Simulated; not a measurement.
# Timings for SiH5Cl: r²SCAN and B3LYP

SiH5Cl has 7 atoms, and is taken here as neutral and with spin multiplicity 1. A geometry optimisation at the B3LYP/def2-SVP level (61 basis functions) finished in 7.6 s, on 1 thread of an Arm Neoverse V2.

Neighbour distances at the start: Cl–H 1.33 Å, Si–H 1.47 to 1.49 Å. No bond of normal length joins SiH4 and HCl, which come within 1.86 Å. Geometry optimisation, computed with an electronic-structure code. Settings: def2-SVP (61 functions). B3LYP took 7.6 s on 1 thread of an Arm Neoverse V2. Result: energy −752.48136 hartree, dipole 1.27 D.

Neighbour distances at the start: Cl–H 1.33 Å, Si–H 1.47 to 1.49 Å. No bond of normal length joins SiH4 and HCl, which come within 1.86 Å. Geometry optimisation, run with an electronic-structure code. Settings: 6-31G* (48 functions). r²SCAN-D4 took 15 s on 1 thread of an Arm Neoverse V2. Result: energy −752.57152 hartree, dipole 1.51 D.

The B3LYP/def2-SVP run was launched with `dft run input.yaml --threads 1 --pin off --max-ram 2048MiB --backend cpu --events-out ev --progress --plain --runs-dir out`.

Times are wall-clock times, each measured once on a host shared with other jobs, which makes it rough. The program was a development build of December 2026, and later builds may differ in speed. Unless noted, its times include a search for a lower state from other starts. The results hold for the settings shown, and need not be converged.
